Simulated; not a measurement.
# CH6LiSbSi: results and run times by method

CH6LiSbSi has 10 atoms, and is taken here as neutral and with spin multiplicity 1. A run at the r²SCAN-D4/def2-SVP level (97 basis functions) needed 2.2 s, on 2 threads of an Arm Neoverse V2.

Neighbour distances include: Si–Sb 2.39 Å, Li–Sb 2.80 Å, Si–C 1.90 Å, Li–Si 2.64 Å. Single points, run with an electronic-structure code. Each run used 2 threads of an Arm Neoverse V2.
- r²SCAN-D4 (def2-SVP, 97 functions; no search from other starts; core potential): 2.2 s; energy −578.80926 hartree
- HF (STO-3G, 52 functions): 0.34 s; energy −6585.16449 hartree

No ratio is drawn from the two times, since the runs differ in settings.

The r²SCAN-D4/def2-SVP run was launched with `dft run input.yaml --threads 2 --pin off --max-ram 4350MiB --events-out events.jsonl --progress --plain --runs-dir runs`.

Each time is the wall time of a single run on a host shared with other jobs, which makes it rough. The program was a development build of December 2026, and later builds may differ in speed. Unless noted, its times include a search for a lower state from other starts. Results belong to these settings; their convergence is not shown here.
